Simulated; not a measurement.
# What r²SCAN and CCSD(T) cost for SnSiH2OCl

SnSiH2OCl (SMILES [Cl][Sn]1[O][SiH2]1) has 6 atoms, and is taken here as neutral and with spin multiplicity 2. A run at the CCSD(T)/def2-SVP level (86 basis functions) needed 18 s, on 2 threads of an Intel Xeon Platinum 8259CL (Cascade Lake).

Neighbour distances include: Sn–Cl 2.41 Å, Sn–Si 2.84 Å, Sn–O 2.12 Å, Si–O 1.63 Å. Single points, run with an electronic-structure code. Settings: unrestricted; core potential. Hardware for each run: 2 threads of an Intel Xeon Platinum 8259CL (Cascade Lake).

| Method | Basis | Energy (hartree) | Correlation energy (hartree) | Dipole (D) | Wall time | Notes |
| --- | --- | --- | --- | --- | --- | --- |
| PBE0 | def2-TZVPD (203 functions) | −1040.20468 | – | 2.91 | 14 s | also forces |
| MP2 | def2-TZVPP (193 functions) | −1038.78536 | −0.83824 | – | 11 s | 15 frozen orbitals |
| CCSD(T) | def2-SVP (86 functions) | −1038.11643 | −0.54602 | – | 18 s | 15 frozen orbitals |

No ratio to PBE0/def2-TZVPD is drawn for MP2/def2-TZVPP or CCSD(T)/def2-SVP, since the runs differ in settings.

Another geometry was used too. Neighbour distances include: Sn–Cl 2.36 Å, Sn–Si 2.80 Å, Sn–O 2.38 Å, Si–O 1.56 Å. Single point, run with an electronic-structure code. Settings: def2-SVP (86 functions); unrestricted; no search from other starts; core potential. r²SCAN-D4 took 3.0 s on 2 threads of an Intel Xeon Platinum 8259CL (Cascade Lake). Result: energy −1040.16637 hartree.

The CCSD(T)/def2-SVP run was launched with `dft run input.yaml --threads 2 --pin off --max-ram 4350MiB --events-out events.jsonl --progress --plain --runs-dir runs`.

Times are wall-clock times, each measured once on a host shared with other jobs, which makes it rough. The times of the program are those of a development build of December 2026. Unless noted, its times include a search for a lower state from other starts. Results belong to these settings; their convergence is not shown here.
